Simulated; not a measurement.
# How long does HSE06 take for NbB17N18?

The system is a supercell of composition NbB17N18 with a charge of +1 per cell. A run at the HSE06 level (36 atoms, 1×1×1 shifted k mesh) finished in 41 s, on one NVIDIA H100 GPU and 2 threads of an AMD EPYC 7R13 (Zen 3), building on an earlier run. Every run below took under a minute.

Cell: 36 atoms, edges of 7.465, 7.465 and 6.495 Å, angles of 90°, 90° and 120°, 8.71 Å³ per atom. Single points with forces, run with an electronic-structure code. Settings: a 1×1×1 shifted k mesh; spin-polarised; total moment held. Hardware for each run: one NVIDIA H100 GPU and 2 threads of an AMD EPYC 7R13 (Zen 3).

| Method | Basis | Gap (eV) | Largest force (eV/Å) | Net moment (μB) | Wall time | Notes |
| --- | --- | --- | --- | --- | --- | --- |
| PBE | PAW (an earlier set), 550 eV | 0.46 | 0.023 | 1.00 | 12 s |  |
| r²SCAN | PAW (an earlier set), 500 eV | 0.84 | 0.206 | 1.00 | 20 s |  |
| HSE06 | PAW (an earlier set), 420 eV | 1.91 | 0.673 | 1.00 | 41 s | started from an earlier run; also populations, field gradients and analysis of states |

No ratio to PBE is drawn for r²SCAN or HSE06, since the runs differ in settings.

Times are wall-clock times, each measured once on a host shared with other jobs, which makes it rough. Other jobs may have used the GPU too. The program was a development build of December 2026, and later builds may differ in speed. With spin, its times can include a search for a lower state. Gaps lie between the cell's highest filled and lowest empty level on the k mesh. The 1×1×1 mesh is coarse, and a denser one would cost more. Results belong to these settings; their convergence is not shown here.
